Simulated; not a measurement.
What PBE and CCSD(T) cost for CH4NSe

CH4NSe has 7 atoms, and is taken here with a charge of −1 and with spin multiplicity 1. A run at the CCSD(T)/def2-TZVPPD level (199 basis functions) took 1.8 min, on 2 threads of an Arm Neoverse V1. Every run below took under five minutes.

Neighbour distances: C–N 1.26 Å, Se–H 1.47 Å, N–H 1.04 Å, C–H 1.10 Å. No bond of normal length joins CH3N and HSe, which come within 2.61 Å. Single points, computed with an electronic-structure code. Settings: def2-TZVPPD (199 functions). Each one ran with 2 threads of an Arm Neoverse V1.

Method     Energy (hartree)  Correlation energy (hartree)  HOMO–LUMO gap (eV)  Wall time  Notes
PBE-D4     −2496.40564       –                             –                   2.4 s
r²SCAN-D4  −2496.81385       –                             –                   5.5 s
B3LYP-D4   −2496.93676       –                             –                   3.9 s
PBE0-D4    −2496.48586       –                             4.09                3.2 s
ωB97M-V    −2496.70304       –                             –                   12 s
CCSD(T)    −2495.25916       −0.72135                      –                   1.8 min    11 frozen orbitals

With matching settings and hardware, r²SCAN-D4 took about 2.3 times as long as PBE-D4, ωB97M-V about 5.1 times and CCSD(T) about 45 times.

The CCSD(T) run was launched with:
    dft run in.yaml --threads 2 --pin off --events-out ev --progress --plain --max-ram 4352MiB

Times are wall-clock times, each measured once on a host shared with other jobs, which makes it rough. The program was a development build of December 2026, and later builds may differ in speed. Unless noted, its times include a search for a lower state from other starts. Results belong to these settings; their convergence is not shown here.
